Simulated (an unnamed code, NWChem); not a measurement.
# Timings for C3H6F: CCSD(T) and more

C3H6F (SMILES C[CH]CF) has 10 atoms, and is taken here as neutral and with spin multiplicity 2. A run at the CCSD(T)/def2-SVP level (86 basis functions) took 23 s in the unnamed code, on 1 thread of an Arm Neoverse V2.

Neighbour distances: C–F 1.40 Å, C–C 1.49 Å, C–H 1.09 to 1.11 Å. Single points, run with the unnamed code. Settings: unrestricted. Each run used 1 thread of an Arm Neoverse V2.

| Method | Basis | Energy (hartree) | Correlation energy (hartree) | Dipole (D) | Wall time | Notes |
| --- | --- | --- | --- | --- | --- | --- |
| PBE0 | def2-TZVPD (205 functions) | −217.55452 | – | 1.87 | 11 s | also forces |
| MP2 | def2-TZVPP (208 functions) | −217.31450 | −0.73907 | – | 6.6 s | 4 frozen orbitals |
| CCSD(T) | def2-SVP (86 functions) | −216.96556 | −0.64431 | – | 23 s | 4 frozen orbitals |

No ratio to PBE0/def2-TZVPD is drawn for MP2/def2-TZVPP or CCSD(T)/def2-SVP, since the runs differ in settings.

Another geometry was used too. Neighbour distances: C–F 1.40 Å, C–C 1.47 to 1.48 Å, C–H 1.08 to 1.10 Å. Single point, computed with NWChem 7.3.0. Settings: x2c-TZVPall (160 functions); unrestricted; ZORA. RPBE result: energy −217.98942 hartree, dipole 1.74 D.

Another geometry was used too. Neighbour distances: C–F 1.39 Å, C–C 1.47 to 1.48 Å, C–H 1.07 to 1.11 Å. Single point, computed with the unnamed code. Settings: def2-SVP (86 functions); unrestricted; no search from other starts. r²SCAN-D4 took 3.3 s on 1 thread of an Arm Neoverse V2. Result: energy −217.42466 hartree.

The CCSD(T)/def2-SVP run was launched with `dft run input.yaml --threads 1 --pin off --max-ram 2610MiB --events-out events.jsonl --progress --plain --runs-dir runs`.

Each time is the wall time of a single run on a shared host, where other jobs can slow it. The times of the unnamed code are those of a development build of December 2026. Unless noted, its times include a search for a lower state from other starts. The results hold for the settings shown, and need not be converged.
